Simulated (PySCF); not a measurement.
# The cost of calculations on C6H5FOS

C6H5FOS (SMILES C#CC1CSC(F)C1=O) has 14 atoms, and is taken here as neutral and with spin multiplicity 1. An NMR calculation at the PBE0/pcSseg-1 level (185 basis functions) needed 25 s in PySCF, on 1 thread of an Arm Neoverse V2.

Neighbour distances include: C–S 1.80 to 1.83 Å, C–F 1.37 Å, C–O 1.19 Å, C–C 1.20 to 1.54 Å. NMR calculations with field gradients, computed with PySCF 2.14.0 (with in-house routines). Settings: density fitting. Hardware for each run: 1 thread of an Arm Neoverse V2.

| Method | Basis | Mean C shielding (ppm) | Mean H shielding (ppm) | HOMO–LUMO gap (eV) | Wall time | Notes |
| --- | --- | --- | --- | --- | --- | --- |
| PBE | aug-cc-pVDZ (256 functions) | 105.9 | 27.82 | 3.36 | 39 s | continuum solvent, chloroform; also a triplet excitation |
| PBE0 | pcSseg-1 (185 functions) | 96.1 | 28.14 | 5.85 | 25 s |  |

No ratio is drawn from the two times, since the runs differ in settings.

Each time is the wall time of a single run on a shared host, where other jobs can slow it. The results hold for the settings shown, and need not be converged.
